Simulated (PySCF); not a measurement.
# What WP04 and PBE0 cost for CH6AsBOS

CH6AsBOS (SMILES CSB(O)[AsH2]) has 11 atoms, and is taken here as neutral and with spin multiplicity 1. An NMR calculation at the PBE0/pcSseg-1 level (146 basis functions) took 14 s in PySCF, on 1 thread of an Arm Neoverse V1. Every run below took under a minute.

Neighbour distances include: B–As 2.04 Å, C–S 1.82 Å, B–S 1.82 Å, B–O 1.34 Å. NMR calculations, run with PySCF 2.14.0 (with in-house routines). Settings: pcSseg-1 (146 functions); density fitting. Each run used 1 thread of an Arm Neoverse V1.
- PBE0 (also field gradients): 14 s; mean C shielding 169.8 ppm, mean H shielding 28.85 ppm, HOMO–LUMO gap 7.07 eV
- WP04 (continuum solvent, chloroform): 12 s; mean C shielding 155.3 ppm, mean H shielding 29.16 ppm, HOMO–LUMO gap 6.26 eV

No ratio is drawn from the two times, since the runs differ in settings.

Each time is the wall time of a single run on a host shared with other jobs, which makes it rough. The results hold for the settings shown, and need not be converged.
